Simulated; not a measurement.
Timings for C4H5F2NS: r²SCAN, CCSD(T) and more

C4H5F2NS (SMILES CCSC(F)(F)C#N) has 13 atoms, and is taken here as neutral and with spin multiplicity 1. A run at the CCSD(T)/def2-SVP level (141 basis functions) took 33 s, on 4 threads of an Arm Neoverse V1. Every run below took under a minute.

Neighbour distances include: C–S 1.82 to 1.84 Å, C–F 1.37 Å, C–N 1.17 Å, C–C 1.48 to 1.52 Å. Single points, run with an electronic-structure code. Each one ran with 4 threads of an Arm Neoverse V1.

Method   Basis                       Energy (hartree)  Correlation energy (hartree)  Wall time  Notes
MP2      def2-TZVPP (329 functions)  −806.89648        −1.51961                      9.6 s      12 frozen orbitals
CCSD(T)  def2-SVP (141 functions)    −806.03950        −1.28972                      33 s       12 frozen orbitals

No cost ratio is given, since the runs differ in settings.

Another geometry was used too. Neighbour distances include: C–S 1.83 to 1.85 Å, C–F 1.35 to 1.36 Å, C–N 1.14 Å, C–C 1.46 to 1.52 Å. Single point, computed with an electronic-structure code. Settings: def2-SVP (141 functions); no search from other starts. r²SCAN-D4 took 1.9 s on 4 threads of an Arm Neoverse V1. Result: energy −807.35549 hartree.

The CCSD(T)/def2-SVP run was launched with:
    dft run input.yaml --threads 4 --pin off --max-ram 7830MiB --events-out events.jsonl --progress --plain --runs-dir runs

Each time is the wall time of a single run on a host shared with other jobs, which makes it rough. The times of the program are those of a development build of December 2026. Unless noted, its times include a search for a lower state from other starts. The results hold for the settings shown, and need not be converged.
